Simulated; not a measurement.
# Be4O4: results and run times by method

Be4O4 has 8 atoms, and is taken here with a charge of +1 and with spin multiplicity 2. A run at the PBE0-D4/def2-TZVP level (200 basis functions) finished in 5.5 s, on 4 threads of an Arm Neoverse V1, building on an earlier run.

Neighbour distances: Be–O 1.46 Å. Single points, run with an electronic-structure code. Settings: def2-TZVP (200 functions); unrestricted; no search from other starts; started from an earlier run. Each one ran with 4 threads of an Arm Neoverse V1.
- PBE-D4: 3.7 s; energy −359.70274 hartree
- r²SCAN-D4: 8.5 s; energy −359.95428 hartree
- PBE0-D4: 5.5 s; energy −359.68926 hartree

No ratio to PBE-D4 is drawn for r²SCAN-D4 or PBE0-D4, because of a start from an earlier run.

The PBE0-D4 run was launched with `dft run in.yaml --threads 4 --pin off --events-out ev --progress --plain --max-ram 3916MiB`.

Each time is the wall time of a single run on a shared host, where other jobs can slow it. The times of the program are those of a development build of December 2026. The results hold for the settings shown, and need not be converged.
